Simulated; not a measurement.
# What PBE and full CI cost for GeO

GeO has 2 atoms, and is taken here with a charge of +1 and with spin multiplicity 4, which need not be its ground state. A run at the full CI/cc-pVDZ level (41 basis functions) finished in 43 s, on one NVIDIA H100 GPU and 2 threads of an AMD EPYC 7R13 (Zen 3). Every run below took under five minutes.

No bond of normal length joins Ge and O, which come within 2.42 Å. Single points, run with an electronic-structure code.

| Method | Basis | Energy (hartree) | Correlation energy (hartree) | Wall time | Hardware | Notes |
| --- | --- | --- | --- | --- | --- | --- |
| PBE | cc-pVTZ (73 functions) | −2151.38282 | – | 8.0 s | 1 thread, Arm Neoverse V2 | unrestricted |
| r²SCAN | cc-pVTZ (73 functions) | −2151.72709 | – | 20 s | 1 thread, Arm Neoverse V2 | unrestricted; also forces |
| HF | cc-pVTZ (73 functions) | −2149.91021 | – | 4.5 s | 1 thread, Arm Neoverse V2 | unrestricted |
| B3LYP | cc-pVTZ (73 functions) | −2151.82844 | – | 6.5 s | 1 thread, Arm Neoverse V2 | unrestricted |
| PBE0 | cc-pVTZ (73 functions) | −2151.44029 | – | 6.0 s | 1 thread, Arm Neoverse V2 | unrestricted; also forces |
| ωB97X-V | cc-pVTZ (73 functions) | −2151.55765 | – | 27 s | 1 thread, Arm Neoverse V2 | unrestricted |
| B2PLYP | cc-pVTZ (73 functions) | −2151.32920 | – | 7.5 s | 1 thread, Arm Neoverse V2 | 15 frozen orbitals; unrestricted |
| MP2 | 6-31G* (50 functions) | −2149.86462 | −0.31419 | 7.0 s | 1 thread, Arm Neoverse V2 | 10 frozen orbitals; restricted open-shell; also forces |
| RPA@PBE | cc-pVTZ (73 functions) | −2150.26152 | −0.38125 | 13 s | 1 thread, Arm Neoverse V2 | 15 frozen orbitals; unrestricted |
| CCSD(T) | cc-pVTZ (73 functions) | −2150.13132 | −0.22111 | 26 s | 1 thread, Arm Neoverse V2 | 15 frozen orbitals; unrestricted; also forces |
| CCSDT(Q) | cc-pVTZ (73 functions) | −2150.13243 | −0.22222 | 1.7 min | 1 thread, Arm Neoverse V2 | 15 frozen orbitals; unrestricted |
| CCSDTQ | cc-pVDZ (41 functions) | −2149.99509 | −0.17290 | 26 s | 1 × NVIDIA H100 + 2 threads, AMD EPYC 7R13 (Zen 3) | 15 frozen orbitals; unrestricted |
| full CI | cc-pVDZ (41 functions) | −2149.99487 | – | 43 s | 1 × NVIDIA H100 + 2 threads, AMD EPYC 7R13 (Zen 3) | 15 frozen orbitals; restricted open-shell |

No ratio to PBE/cc-pVTZ is drawn for the higher levels, because of different hardware or settings or searches for a lower state. CCSDT(Q)/cc-pVTZ lies 1.11 millihartree below CCSD(T)/cc-pVTZ.

The full CI/cc-pVDZ run was launched with `dft run in.yaml --threads 2 --pin off --events-out ev --progress --plain --max-ram 49920MiB --backend cuda --devices 0, --max-vram 37GiB`.

Each time is the wall time of a single run on a shared host, where other jobs can slow it. Other jobs may have used the GPU too. The program was a development build of December 2026, and later builds may differ in speed. Unless noted, its times include a search for a lower state from other starts. Results belong to these settings; their convergence is not shown here.
